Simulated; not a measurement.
# The cost of calculations on AgGa31N32

The system is a supercell of composition AgGa31N32 with a charge of −1 per cell. A run at the HSE06 level (64 atoms, 1×1×1 shifted k mesh) finished in 67 s, on one NVIDIA GB300 GPU and 8 threads of an Arm Neoverse V2. Every run below took under five minutes.

Cell: 64 atoms, edges of 8.996 Å, angles of 90°, 11.38 Å³ per atom. Single points with forces, populations and analysis of states, run with an electronic-structure code. Settings: a 1×1×1 shifted k mesh; spin-polarised; symmetry off. Hardware for each run: one NVIDIA GB300 GPU and 8 threads of an Arm Neoverse V2.

| Method | Basis | Gap (eV) | Largest force (eV/Å) | Net moment (μB) | Wall time |
| --- | --- | --- | --- | --- | --- |
| r²SCAN | PAW, 500 eV | 0.11 | 0.356 | 1.00 | 8.4 s |
| HSE06 | PAW, 420 eV | 0.88 | 0.401 | 1.00 | 67 s |

No ratio is drawn from the two times, since the runs differ in settings.

The HSE06 run was launched with `dft run in.yaml --threads 8 --pin off --max-ram 118750MiB --runs-dir r --events-out ev --progress --plain --backend cuda --devices 0,`.

Times are wall-clock times, each measured once on a shared host, where other jobs can slow it. Other jobs may have used the GPU too. The times of the program are those of a development build of December 2026. With spin, its times can include a search for a lower state. Gaps lie between the cell's highest filled and lowest empty level on the k mesh. The 1×1×1 mesh is coarse, and a denser one would cost more. The results hold for the settings shown, and need not be converged.
